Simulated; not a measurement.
# What PBE and r²SCAN cost for Ba3LaWReZnO12

The system is a crystal of composition Ba3LaWReZnO12. A run at the r²SCAN level (19 atoms, 5×5×5 k mesh) took 1.9 min, on 1 thread of an Intel Xeon 6975P-C (Granite Rapids). Every run below took under five minutes.

Cell: 19 atoms, space group R3m, edges of 9.829 Å, angles of 34°, 13.89 Å³ per atom. Single points with forces, stress, populations and field gradients, run with an electronic-structure code. Settings: a 5×5×5 k mesh; no spin polarisation. Hardware for each run: 1 thread of an Intel Xeon 6975P-C (Granite Rapids).
- PBE (plane waves to 420 eV with PAW): 47 s; gap 2.11 eV, pressure −3.2 GPa, largest force 0.674 eV/Å
- r²SCAN (plane waves to 500 eV with PAW; also fields on a grid): 1.9 min; gap 2.34 eV, pressure −7.3 GPa, largest force 1.128 eV/Å

No ratio is drawn from the two times, since the runs differ in settings. The forces show that the atoms are well away from equilibrium.

The r²SCAN run was launched with `dft run input.yaml --threads 1 --pin off --max-ram 2560MiB --backend cpu --events-out ev --progress --plain --runs-dir out`.

Times are wall-clock times, each measured once on a host shared with other jobs, which makes it rough. The program was a development build of December 2026, and later builds may differ in speed. Gaps are read on the k mesh, which can miss the band edges. The results hold for the settings shown, and need not be converged.
